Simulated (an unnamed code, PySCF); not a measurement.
# What KT3 and PBE0 cost for C5H8O2

C5H8O2 (SMILES C=COCC(C)=O) has 15 atoms, and is taken here as neutral and with spin multiplicity 1. An NMR calculation at the PBE0/pcSseg-1 level (159 basis functions) took 16 s in PySCF, on 1 thread of an Arm Neoverse V1.

Neighbour distances: C–O 1.20 to 1.41 Å, C–C 1.32 to 1.52 Å, C–H 1.07 to 1.10 Å. NMR calculations with field gradients, run with PySCF 2.14.0 (with in-house routines). Settings: density fitting. Each run used 1 thread of an Arm Neoverse V1.

| Method | Basis | Mean C shielding (ppm) | Mean H shielding (ppm) | HOMO–LUMO gap (eV) | Wall time | Notes |
| --- | --- | --- | --- | --- | --- | --- |
| KT3 | cc-pVDZ (138 functions) | 94.6 | 28.06 | 4.22 | 15 s | continuum solvent, dichloromethane; also a triplet excitation |
| PBE0 | pcSseg-1 (159 functions) | 73.8 | 27.88 | 6.61 | 16 s |  |

No cost ratio is given, since the runs differ in settings.

Neighbour distances: C–O 1.20 to 1.41 Å, C–C 1.32 to 1.52 Å, C–H 1.07 to 1.10 Å. Single point, computed with the unnamed code. Settings: def2-SVP (138 functions); no search from other starts. r²SCAN-D4 result: energy −345.30255 hartree.

The r²SCAN-D4/def2-SVP run was launched with `dft run input.yaml --threads 4 --pin off --max-ram 8700MiB --events-out events.jsonl --progress --plain --runs-dir runs`.

Each time is the wall time of a single run on a host shared with other jobs, which makes it rough. The unnamed code was a development build of December 2026. Results belong to these settings; their convergence is not shown here.
